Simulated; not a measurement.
# The cost of calculations on C3H11BN2O

C3H11BN2O has 18 atoms, and is taken here with a charge of +1 and with spin multiplicity 2. A run at the CCSD(T)/def2-TZVPP level (371 basis functions) took 3.9 min, on one NVIDIA H100 GPU and 2 threads of an AMD EPYC 7R13 (Zen 3). Every run below took under five minutes.

Neighbour distances include: C–O 1.41 Å, B–O 1.38 Å, C–C 1.51 to 1.52 Å, B–N 1.42 Å. Single points, run with an electronic-structure code. Settings: unrestricted. Each one ran with one NVIDIA H100 GPU and 2 threads of an AMD EPYC 7R13 (Zen 3).

| Method | Basis | Energy (hartree) | Correlation energy (hartree) | Wall time | Notes |
| --- | --- | --- | --- | --- | --- |
| PBE-D4 | def2-TZVPP (371 functions) | −330.06563 | – | 17 s |  |
| r²SCAN-D4 | def2-TZVPP (371 functions) | −330.29162 | – | 14 s |  |
| B3LYP-D4 | def2-TZVPP (371 functions) | −330.50310 | – | 16 s |  |
| PBE0-D4 | def2-TZVPP (371 functions) | −330.08800 | – | 19 s |  |
| ωB97M-V | def2-TZVPP (371 functions) | −330.31442 | – | 26 s |  |
| B2PLYP | def2-TZVPP (371 functions) | −330.18887 | – | 13 s | 7 frozen orbitals |
| MP2 | def2-QZVPP (729 functions) | −329.77262 | −1.32142 | 26 s | 7 frozen orbitals |
| CCSD(T) | def2-TZVPP (371 functions) | −329.78808 | −1.35246 | 3.9 min | 7 frozen orbitals |

No ratio to PBE-D4/def2-TZVPP is drawn for the higher levels, because of different settings or searches for a lower state.

The CCSD(T)/def2-TZVPP run was launched with `dft run in.yaml --threads 2 --pin off --events-out ev --progress --plain --max-ram 32768MiB --backend cuda --devices 0, --max-vram 18GiB`.

Each time is the wall time of a single run on a host shared with other jobs, which makes it rough. Other jobs may have used the GPU too. The program was a development build of December 2026, and later builds may differ in speed. Unless noted, its times include a search for a lower state from other starts. Results belong to these settings; their convergence is not shown here.
